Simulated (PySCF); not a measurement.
# GaSiF4 at 5 levels of theory: results, times and hardware

GaSiF4 (SMILES F[Si](F)(F)F.[Ga+]) has 6 atoms, and is taken here with a charge of +1 and with spin multiplicity 1. A run at the PBE0-D3(BJ)/def2-TZVP level (209 basis functions) took 15 s in PySCF, on 1 thread of an Arm Neoverse N1. Every run below took under a minute.

Neighbour distances: Si–F 1.57 to 1.66 Å. No bond of normal length joins SiF4 and Ga, which come within 2.30 Å. Single points, run with PySCF 2.14.0 (with in-house routines). Settings: def2-TZVP (209 functions); density fitting. Hardware for each run: 1 thread of an Arm Neoverse N1.
- LDA: 22 s; energy −2607.25721 hartree, HOMO–LUMO gap 6.37 eV
- OPBE: 25 s; energy −2614.19199 hartree, HOMO–LUMO gap 6.25 eV
- BHandHLYP: 16 s; energy −2613.78326 hartree, HOMO–LUMO gap 9.80 eV
- PBE0-D3(BJ): 15 s; energy −2613.18258 hartree, HOMO–LUMO gap 8.10 eV
- ωB97X-D3(BJ): 19 s; energy −2613.92081 hartree, HOMO–LUMO gap 12.38 eV

On like hardware and at like settings, PBE0-D3(BJ) took about 0.70 times as long as LDA. A ratio under one can come from fewer iterations or a quieter host.

Times are wall-clock times, each measured once on a host shared with other jobs, which makes it rough. Results belong to these settings; their convergence is not shown here.
